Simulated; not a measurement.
# Timings for C5H5NSe: r²SCAN, CCSD(T) and more

C5H5NSe (SMILES [SeH]c1ccncc1) has 12 atoms, and is taken here as neutral and with spin multiplicity 1. A run at the CCSD(T)/def2-SVP level (141 basis functions) finished in 41 s, on 4 threads of an Arm Neoverse V1.

Neighbour distances include: C–Se 1.92 Å, C–N 1.33 to 1.34 Å, C–C 1.40 Å, Se–H 1.47 Å. Single points, run with an electronic-structure code. Each one ran with 4 threads of an Arm Neoverse V1.
- MP2 (def2-TZVPP, 304 functions; 15 frozen orbitals): 14 s; energy −2647.87359 hartree, correlation energy −1.25554 hartree
- CCSD(T) (def2-SVP, 141 functions; 15 frozen orbitals): 41 s; energy −2647.16818 hartree, correlation energy −1.12035 hartree

No cost ratio is given, since the runs differ in settings.

Another geometry was used too. Neighbour distances include: C–Se 1.95 Å, C–N 1.32 Å, C–C 1.38 to 1.39 Å, Se–H 1.45 Å. Single point, run with an electronic-structure code. Settings: def2-SVP (141 functions); no search from other starts. r²SCAN-D4 took 2.9 s on 4 threads of an Arm Neoverse V1. Result: energy −2649.20765 hartree.

The CCSD(T)/def2-SVP run was launched with `dft run input.yaml --threads 4 --pin off --max-ram 7830MiB --events-out events.jsonl --progress --plain --runs-dir runs`.

Times are wall-clock times, each measured once on a host shared with other jobs, which makes it rough. The program was a development build of December 2026, and later builds may differ in speed. Unless noted, its times include a search for a lower state from other starts. Results belong to these settings; their convergence is not shown here.
